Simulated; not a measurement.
# What r²SCAN and PBE0 cost for CH4GeNZn

CH4GeNZn has 8 atoms, and is taken here with a charge of +1 and with spin multiplicity 3, which need not be its ground state. A run at the PBE0/def2-TZVPD level (215 basis functions) finished in 28 s, on 2 threads of an Intel Xeon 6975P-C (Granite Rapids). Every run below took under a minute.

Neighbour distances include: Ge–N 1.73 Å, Zn–N 1.94 Å, C–N 1.48 Å, Zn–H 1.52 Å. Single point, run with an electronic-structure code. Settings: def2-TZVPD (215 functions); unrestricted. PBE0 took 28 s on 2 threads of an Intel Xeon 6975P-C (Granite Rapids). Result: energy −3950.69853 hartree.

Another geometry was used too. Neighbour distances include: Ge–N 1.70 Å, Zn–N 2.02 Å, C–N 1.47 Å, Zn–H 1.47 Å. Single point, run with an electronic-structure code. Settings: def2-SVP (111 functions); unrestricted; no search from other starts. r²SCAN-D4 took 3.9 s on 2 threads of an Intel Xeon 6975P-C (Granite Rapids). Result: energy −3950.60841 hartree.

The PBE0/def2-TZVPD run was launched with `dft run input.yaml --threads 2 --pin off --max-ram 4350MiB --events-out events.jsonl --progress --plain --runs-dir runs`.

Each time is the wall time of a single run on a shared host, where other jobs can slow it. The times of the program are those of a development build of December 2026. Unless noted, its times include a search for a lower state from other starts. The results hold for the settings shown, and need not be converged.
